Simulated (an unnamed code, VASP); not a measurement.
# NaLaS2 at 2 levels of theory: results, times and hardware

The system is a crystal of composition NaLaS2. A relaxation of cell and atoms at the r²SCAN+rVV10 level (8 atoms, 6×6×6 k mesh) needed 3.3 min in the unnamed code, on 4 threads of an Arm Neoverse V1.

Starting cell: 8 atoms, space group I-42d, edges of 7.908 Å, angles of 133.2°, 133.2° and 68.4°, 32.28 Å³ per atom. Relaxation of cell and atoms, computed with the unnamed code. Settings: plane waves to 500 eV with PAW; a 6×6×6 k mesh; no spin polarisation. r²SCAN+rVV10 took 3.3 min on 4 threads of an Arm Neoverse V1. Result: relaxed volume 32.27 Å³/atom, gap 3.33 eV.

The cell is the same as at the start above. Single point with forces and stress, computed with VASP 6.6.1. Settings: plane waves to 500 eV with PAW (La, Na_pv, S); a 6×6×6 k mesh; no spin polarisation; PBEsol with 1 MPI rank on an Intel Xeon. Result: gap 2.90 eV, pressure −0.1 GPa.

The r²SCAN+rVV10 run was launched with `dft run input.yaml --threads 4 --pin off --max-ram 4608MiB --backend cpu --events-out ev --progress --plain --runs-dir out`.

Each time is the wall time of a single run on a host shared with other jobs, which makes it rough. The unnamed code was a development build of December 2026, and later builds may differ in speed. Gaps are read on the k mesh, which can miss the band edges. Results belong to these settings; their convergence is not shown here.
